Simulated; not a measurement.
# AgSiH4O4 at 10 levels of theory: results, times and hardware

AgSiH4O4 has 10 atoms, and is taken here with a charge of +1 and with spin multiplicity 1. A run at the CCSD(T)/def2-TZVPPD level (332 basis functions) took 22 s, on one NVIDIA H100 GPU and 2 threads of an AMD EPYC 7R13 (Zen 3). Every run below took under a minute.

Neighbour distances: Ag–Si 3.13 Å, Ag–O 2.37 Å, Si–O 1.61 to 1.66 Å, O–H 0.96 Å. Single points, run with an electronic-structure code. Settings: core potential. Each run used one NVIDIA H100 GPU and 2 threads of an AMD EPYC 7R13 (Zen 3).

| Method | Basis | Energy (hartree) | Correlation energy (hartree) | HOMO–LUMO gap (eV) | Wall time | Notes |
| --- | --- | --- | --- | --- | --- | --- |
| PBE-D4 | def2-TZVPPD (332 functions) | −739.47288 | – | – | 3.9 s |  |
| revPBE-D4 | def2-TZVPPD (332 functions) | −739.83334 | – | – | 3.3 s |  |
| B97M-V | def2-TZVPPD (332 functions) | −739.75505 | – | – | 5.5 s |  |
| r²SCAN-D4 | def2-TZVPPD (332 functions) | −739.81176 | – | – | 4.8 s |  |
| B3LYP-D4 | def2-TZVPPD (332 functions) | −740.01445 | – | – | 5.5 s |  |
| HSE06-D4 | def2-TZVPPD (332 functions) | −739.46977 | – | – | 4.0 s |  |
| PBE0-D4 | def2-TZVPPD (332 functions) | −739.49064 | – | 6.11 | 4.1 s |  |
| B2PLYP | def2-TZVPPD (332 functions) | −739.54634 | – | – | 5.5 s | 9 frozen orbitals |
| MP2 | def2-QZVPPD (560 functions) | −738.94028 | −1.87707 | – | 6.5 s | 9 frozen orbitals |
| CCSD(T) | def2-TZVPPD (332 functions) | −738.79090 | −1.75237 | – | 22 s | 9 frozen orbitals |

No ratio to PBE-D4/def2-TZVPPD is drawn for the higher levels, because of different settings or a GPU on a shared host.

The CCSD(T)/def2-TZVPPD run was launched with `dft run in.yaml --threads 2 --pin off --events-out ev --progress --plain --max-ram 32768MiB --backend cuda --devices 0, --max-vram 18GiB`.

Each time is the wall time of a single run on a host shared with other jobs, which makes it rough. Other jobs may have used the GPU too. The times of the program are those of a development build of December 2026. Unless noted, its times include a search for a lower state from other starts. Results belong to these settings; their convergence is not shown here.
